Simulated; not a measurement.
# InNH3SBr: results and run times by method

InNH3SBr (SMILES [NH2][In]([SH])[Br]) has 7 atoms, and is taken here as neutral and with spin multiplicity 1. A run at the CCSD(T)/def2-TZVPP level (213 basis functions) needed 2.2 min, on 4 threads of an Arm Neoverse V2.

Neighbour distances include: In–Br 2.47 Å, In–S 2.37 Å, In–N 2.01 Å, S–H 1.34 Å. Single points, computed with an electronic-structure code. Settings: core potential. Each one ran with 4 threads of an Arm Neoverse V2.

| Method | Basis | Energy (hartree) | Correlation energy (hartree) | HOMO–LUMO gap (eV) | Dipole (D) | Wall time | Notes |
| --- | --- | --- | --- | --- | --- | --- | --- |
| LDA | def2-TZVPP (213 functions) | −3213.47596 | – | 3.61 | – | 1.0 s |  |
| BLYP-D4 | def2-TZVPP (213 functions) | −3219.15324 | – | 3.61 | – | 1.8 s |  |
| B97M-V | def2-TZVPP (213 functions) | −3218.61044 | – | 4.23 | – | 8.5 s |  |
| r²SCAN-D4 | def2-TZVPP (213 functions) | −3219.18460 | – | 4.22 | 1.95 | 4.4 s | also forces |
| BHLYP-D4 | def2-TZVPP (213 functions) | −3219.06936 | – | 7.87 | – | 3.1 s |  |
| HSE06-D4 | def2-TZVPP (213 functions) | −3218.68127 | – | 5.11 | – | 3.2 s |  |
| PBE0-D4 | def2-TZVPP (213 functions) | −3218.68841 | – | 5.88 | – | 2.7 s |  |
| PBE-QIDH | def2-TZVPP (213 functions) | −3218.07870 | – | – | – | 5.0 s | 19 frozen orbitals |
| MP2 | def2-QZVPP (388 functions) | −3217.05500 | −1.48731 | – | – | 14 s | 19 frozen orbitals |
| RPA@PBE | def2-TZVPP (213 functions) | −3216.87783 | −1.43767 | – | – | 4.6 s | 19 frozen orbitals |
| CCSD(T) | def2-TZVPP (213 functions) | −3216.50793 | −1.00494 | – | – | 2.2 min | 19 frozen orbitals |

On like hardware and at like settings, PBE-QIDH/def2-TZVPP took about 5.0 times as long as LDA/def2-TZVPP, RPA@PBE/def2-TZVPP about 4.6 times and CCSD(T)/def2-TZVPP about 130 times. No ratio to LDA/def2-TZVPP is drawn for r²SCAN-D4/def2-TZVPP or MP2/def2-QZVPP, since the runs differ in settings.

The CCSD(T)/def2-TZVPP run was launched with `dft run in.yaml --threads 4 --pin off --events-out ev --progress --plain --max-ram 10444MiB`.

Each time is the wall time of a single run on a shared host, where other jobs can slow it. The times of the program are those of a development build of December 2026. Unless noted, its times include a search for a lower state from other starts. Results belong to these settings; their convergence is not shown here.
